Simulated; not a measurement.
# CH3Ga: results and run times by method

CH3Ga has 5 atoms, and is taken here as neutral and with spin multiplicity 5, which need not be its ground state. A run at the RPA@PBE/cc-pVTZ level (115 basis functions) took 4.5 s, on one NVIDIA H100 GPU and 2 threads of an AMD EPYC 7R13 (Zen 3). Every run below took under ten seconds.

Neighbour distances: Ga–C 1.91 Å, Ga–H 1.56 to 1.57 Å, C–H 1.09 Å. Single points, computed with an electronic-structure code. Settings: unrestricted.

| Method | Basis | Energy (hartree) | Correlation energy (hartree) | Dipole (D) | Wall time | Hardware | Notes |
| --- | --- | --- | --- | --- | --- | --- | --- |
| PBE | cc-pVTZ (115 functions) | −1964.10025 | – | – | 6.5 s | 1 × NVIDIA H100 + 2 threads, AMD EPYC 7R13 (Zen 3) |  |
| r²SCAN | cc-pVTZ (115 functions) | −1964.42358 | – | 0.53 | 8.5 s | 1 × NVIDIA H100 + 2 threads, AMD EPYC 7R13 (Zen 3) | also forces |
| HF | cc-pVTZ (115 functions) | −1962.59672 | – | – | 7.0 s | 1 thread, AMD EPYC 7R13 (Zen 3) |  |
| B3LYP | cc-pVTZ (115 functions) | −1964.50145 | – | – | 4.7 s | 1 × NVIDIA H100 + 2 threads, AMD EPYC 7R13 (Zen 3) |  |
| r²SCANh | cc-pVTZ (115 functions) | −1964.41074 | – | – | 6.5 s | 1 × NVIDIA H100 + 2 threads, AMD EPYC 7R13 (Zen 3) |  |
| ωB97M-V | cc-pVTZ (115 functions) | −1964.30473 | – | 0.82 | 6.0 s | 1 × NVIDIA H100 + 2 threads, AMD EPYC 7R13 (Zen 3) | also forces |
| B2PLYP | cc-pVTZ (115 functions) | −1963.98531 | – | – | 2.9 s | 1 × NVIDIA H100 + 2 threads, AMD EPYC 7R13 (Zen 3) | 15 frozen orbitals |
| MP2 | cc-pVDZ (56 functions) | −1962.64997 | −0.13928 | – | 1.1 s | 1 thread, Intel Xeon 6975P-C (Granite Rapids) | 15 frozen orbitals; density fitting |
| RPA@PBE | cc-pVTZ (115 functions) | −1962.95539 | −0.40006 | – | 4.5 s | 1 × NVIDIA H100 + 2 threads, AMD EPYC 7R13 (Zen 3) | 15 frozen orbitals |

No ratio to PBE/cc-pVTZ is drawn for the higher levels, because of different hardware or settings or searches for a lower state.

The RPA@PBE/cc-pVTZ run was launched with `dft run in.yaml --threads 2 --pin off --events-out ev --progress --plain --max-ram 16896MiB --backend cuda --devices 0, --max-vram 18GiB`.

Times are wall-clock times, each measured once on a shared host, where other jobs can slow it. Other jobs may have used the GPU too. The times of the program are those of a development build of December 2026. Unless noted, its times include a search for a lower state from other starts. The results hold for the settings shown, and need not be converged.
